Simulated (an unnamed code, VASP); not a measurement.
# The cost of calculations on BiSeBr

The system is a slab of composition BiSeBr. A run at the HSE06 level (3 atoms, 6×6×1 k mesh) needed 8.3 min in the unnamed code, on 4 threads of an AMD EPYC 7R43 (Zen 3).

Cell: 3 atoms, edges of 4.045, 4.045 and 30.736 Å, angles of 90°, 90° and 120°. Single points with forces and stress, run with the unnamed code. Settings: no spin polarisation.

| Method | Basis | k mesh | Gap (eV) | Largest force (eV/Å) | Wall time | Hardware | Notes |
| --- | --- | --- | --- | --- | --- | --- | --- |
| PBE | PAW, 420 eV | 6×6×1 | 2.14 | 0.200 | 2.3 s | 4 threads, Arm Neoverse V1 |  |
| r²SCAN | PAW, 500 eV | 12×12×1 | 2.35 | 0.002 | 24 s | 4 threads, AMD EPYC 7R43 (Zen 3) | also bands on a path and fields on a grid |
| HSE06 | PAW, 420 eV | 6×6×1 | 2.73 | 0.140 | 8.3 min | 4 threads, AMD EPYC 7R43 (Zen 3) | also bands on a path |
| HSE06 | PAW, 420 eV | 6×6×1 | 2.73 | 0.140 | 39 s | 1 × NVIDIA H100 + 2 threads, AMD EPYC 7R13 (Zen 3) | also bands on a path |
| PBE0 | PAW, 420 eV | 6×6×1 | 3.39 | 0.148 | 7.5 min | 4 threads, AMD EPYC 7R43 (Zen 3) | also bands on a path |

No ratio to PBE is drawn for the higher levels, since the runs differ in hardware and settings. The gap is 0.59 eV wider with HSE06 (CPU) than with PBE.

The cell is the same as above. Single points with forces, stress and fields on a grid, computed with VASP 6.6.1. Settings: a 6×6×1 k mesh; no spin polarisation. Hardware for each run: 1 MPI rank on an Intel Xeon.

| Method | Basis | Gap (eV) | Largest force (eV/Å) |
| --- | --- | --- | --- |
| PBE | PAW (Bi_d, Br, Se), 400 eV | 2.14 | 0.212 |
| r²SCAN | PAW (Bi_d, Br, Se), 440 eV | 2.38 | 0.013 |
| r²SCAN0 | PAW (Bi_d, Br, Se), 440 eV | 3.57 | 0.261 |

Another structure of this composition, at the start: 3 atoms, edges of 4.189, 4.189 and 30.255 Å, angles of 90°, 90° and 120°. Relaxations of the atoms and part of the cell, computed with the unnamed code. Settings: a 6×6×1 k mesh; no spin polarisation. Each run used 4 threads of an Arm Neoverse V2.

| Method | Basis | Gap (eV) | Wall time |
| --- | --- | --- | --- |
| PBEsol | PAW, 420 eV | 1.57 | 11 s |
| r²SCAN | PAW, 500 eV | 1.94 | 35 s |

No cost ratio is given, since the runs differ in settings.

Another structure of this composition, at the start: 3 atoms, edges of 4.155, 4.155 and 30.255 Å, angles of 90°, 90° and 120°. Relaxation of the atoms and part of the cell, computed with the unnamed code. Settings: plane waves to 420 eV with PAW; a 6×6×1 k mesh; no spin polarisation. HSE06 took 9.1 min on 4 threads of an Arm Neoverse V2. Result: gap 2.22 eV.

The HSE06 (single point, CPU) run was launched with `dft run input.yaml --threads 4 --pin off --max-ram 5529MiB --backend cpu --events-out ev --progress --plain --runs-dir out`.

Times are wall-clock times, each measured once on a shared host, where other jobs can slow it. Other jobs may have used the GPU too. The unnamed code was a development build of December 2026, and later builds may differ in speed. Gaps lie between the cell's highest filled and lowest empty level on the k mesh. The results hold for the settings shown, and need not be converged.
